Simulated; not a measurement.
# ZnGaSi2H3: results and run times by method

ZnGaSi2H3 has 7 atoms, and is taken here as neutral and with spin multiplicity 1. A run at the r²SCAN-D4/def2-SVP level (114 basis functions) took 1.5 s, on 2 threads of an Intel Xeon 6975P-C (Granite Rapids). Every run below took under ten seconds.

Neighbour distances: Zn–Ga 2.76 Å, Ga–Si 2.41 to 2.58 Å, Zn–Si 2.41 Å, Si–H 1.54 to 1.55 Å. No bond of normal length joins ZnGaSi2H2 and H, which come within 2.19 Å. Single points, computed with an electronic-structure code. Each run used 2 threads of an Intel Xeon 6975P-C (Granite Rapids).

| Method | Basis | Energy (hartree) | HOMO–LUMO gap (eV) | Wall time | Notes |
| --- | --- | --- | --- | --- | --- |
| r²SCAN-D4 | def2-SVP (114 functions) | −4284.13852 | 0.46 | 1.5 s | no search from other starts |
| HF | STO-3G (57 functions) | −4230.87124 | – | 2.9 s |  |

No cost ratio is given, since the runs differ in settings.

The r²SCAN-D4/def2-SVP run was launched with `dft run input.yaml --threads 2 --pin off --max-ram 4350MiB --events-out events.jsonl --progress --plain --runs-dir runs`.

Each time is the wall time of a single run on a shared host, where other jobs can slow it. The program was a development build of December 2026, and later builds may differ in speed. Unless noted, its times include a search for a lower state from other starts. The results hold for the settings shown, and need not be converged.
